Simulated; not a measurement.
# What HF and r²SCAN cost for CH2BCl2F

CH2BCl2F has 7 atoms, and is taken here as neutral and with spin multiplicity 1. A run at the r²SCAN-D4/def2-SVP level (88 basis functions) finished in 6.7 s, on 1 thread of an AMD EPYC (Zen 3). Every run below took under ten seconds.

Neighbour distances include: C–Cl 1.76 to 1.82 Å, B–Cl 2.32 Å, B–F 1.31 Å, B–C 1.58 Å. Single points, run with an electronic-structure code. Each one ran with 1 thread of an AMD EPYC (Zen 3).

| Method | Basis | Energy (hartree) | HOMO–LUMO gap (eV) | Wall time | Notes |
| --- | --- | --- | --- | --- | --- |
| r²SCAN-D4 | def2-SVP (88 functions) | −1083.88695 | 5.96 | 6.7 s | no search from other starts |
| HF | STO-3G (35 functions) | −1070.17977 | – | 0.84 s |  |

No ratio is drawn from the two times, since the runs differ in settings.

The r²SCAN-D4/def2-SVP run was launched with `dft run input.yaml --threads 1 --pin off --max-ram 2610MiB --events-out events.jsonl --progress --plain --runs-dir runs`.

Times are wall-clock times, each measured once on a host shared with other jobs, which makes it rough. The program was a development build of December 2026, and later builds may differ in speed. Unless noted, its times include a search for a lower state from other starts. Results belong to these settings; their convergence is not shown here.
